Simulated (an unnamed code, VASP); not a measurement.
# Ba2SrP2 at 2 levels of theory: results, times and hardware

The system is a crystal of composition Ba2SrP2. A relaxation of cell and atoms at the r²SCAN+rVV10 level (5 atoms, 8×8×8 k mesh) took 1.9 min in the unnamed code, on 2 threads of an AMD EPYC 7R13 (Zen 3).

Starting cell: 5 atoms, space group I4/mmm, edges of 9.924 Å, angles of 153.5°, 153.5° and 37.9°, 38.97 Å³ per atom. Relaxation of cell and atoms, run with the unnamed code. Settings: plane waves to 500 eV with PAW; an 8×8×8 k mesh; no spin polarisation. r²SCAN+rVV10 took 1.9 min on 2 threads of an AMD EPYC 7R13 (Zen 3). Result: relaxed volume 40.43 Å³/atom, no gap.

The cell is the same as at the start above. Single point with forces and stress, computed with VASP 6.6.1. Settings: plane waves to 500 eV with PAW (Ba_sv, P, Sr_sv); a 6×6×6 k mesh; no spin polarisation. PBEsol result: no gap, pressure 0.3 GPa, largest force 0.031 eV/Å.

The r²SCAN+rVV10 run was launched with `dft run input.yaml --threads 2 --pin off --max-ram 29491MiB --backend cpu --events-out ev --progress --plain --runs-dir out`.

Times are wall-clock times, each measured once on a shared host, where other jobs can slow it. The unnamed code was a development build of December 2026, and later builds may differ in speed. The results hold for the settings shown, and need not be converged.
